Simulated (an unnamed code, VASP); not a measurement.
# The cost of calculations on O2I

The system is a periodic cell of composition O2I. A run at the PBE0 level (24 atoms, 2×4×2 k mesh) needed 2.1 min in the unnamed code, on 6 threads of an AMD EPYC 9R45 (Zen 5).

Starting cell: 24 atoms, space group P2_1/c, edges of 7.806, 6.696 and 8.333 Å, angles of 90°, 116.7° and 90°, 16.22 Å³ per atom. Relaxations of cell and atoms, computed with the unnamed code. Settings: no spin polarisation.
- PBE (plane waves to 420 eV with PAW; 4×4×4 mesh): 2.1 min on 4 threads of an AMD EPYC 9R45 (Zen 5); relaxed volume 18.11 Å³/atom, gap 1.52 eV
- r²SCAN (plane waves to 500 eV with PAW (an earlier set); 2×2×2 mesh): 49 s on 6 threads of an AMD EPYC 9R45 (Zen 5); relaxed volume 16.67 Å³/atom, gap 1.90 eV

No ratio is drawn from the two times, since the runs differ in hardware and settings.

Another cell: 24 atoms, space group P2_1/c, edges of 7.846, 6.805 and 8.371 Å, angles of 90°, 116.5° and 90°, 16.67 Å³ per atom. Single point with forces, stress, DOS, Bader charges, populations and fields on a grid, run with the unnamed code. Settings: plane waves to 420 eV with PAW (an earlier set); a 2×4×2 k mesh; no spin polarisation. PBE0 took 2.1 min on 6 threads of an AMD EPYC 9R45 (Zen 5). Result: gap 3.37 eV, pressure −2.0 GPa, largest force 0.653 eV/Å.

The forces show that the atoms are well away from equilibrium.

The cell is the same as just above. Single point with forces and stress, computed with VASP 6.6.1. Settings: plane waves to 660 eV with PAW (I, O); a 2×2×2 k mesh; no spin polarisation; r²SCAN. Result: gap 1.89 eV, pressure −0.5 GPa, largest force 0.063 eV/Å.

The PBE0 run was launched with `dft run input.yaml --threads 6 --pin off --max-ram 14336MiB --backend cpu --events-out ev --progress --plain --runs-dir out`.

Times are wall-clock times, each measured once on a host shared with other jobs, which makes it rough. The times of the unnamed code are those of a development build of December 2026. Gaps are read on the k mesh, which can miss the band edges. Results belong to these settings; their convergence is not shown here.
